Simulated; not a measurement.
# CH3NaSi at 6 levels of theory: results, times and hardware

CH3NaSi has 6 atoms, and is taken here as neutral and with spin multiplicity 1. A run at the CCSD(T)/def2-TZVPP level (147 basis functions) finished in 20 s, on 2 threads of an Arm Neoverse V1. Every run below took under a minute.

Neighbour distances include: Na–Si 3.36 Å, Si–C 1.70 Å, Na–C 2.25 Å, Si–H 1.49 to 1.50 Å. Single points, run with an electronic-structure code. Settings: def2-TZVPP (147 functions). Each run used 2 threads of an Arm Neoverse V1.
- PBE-D4: 1.8 s; energy −491.31909 hartree
- r²SCAN-D4: 3.8 s; energy −491.55364 hartree
- B3LYP-D4: 2.7 s; energy −491.68233 hartree
- PBE0-D4: 2.3 s; energy −491.36126 hartree, HOMO–LUMO gap 3.68 eV
- ωB97M-V: 9.0 s; energy −491.57392 hartree
- CCSD(T) (7 frozen orbitals): 20 s; energy −490.84932 hartree, correlation energy −0.52025 hartree

At the same numerical settings on the same kind of machine, r²SCAN-D4 took about 2.1 times as long as PBE-D4, ωB97M-V about 5.0 times and CCSD(T) about 11 times.

The CCSD(T) run was launched with `dft run in.yaml --threads 2 --pin off --events-out ev --progress --plain --max-ram 4352MiB`.

Times are wall-clock times, each measured once on a shared host, where other jobs can slow it. The times of the program are those of a development build of December 2026. Unless noted, its times include a search for a lower state from other starts. The results hold for the settings shown, and need not be converged.
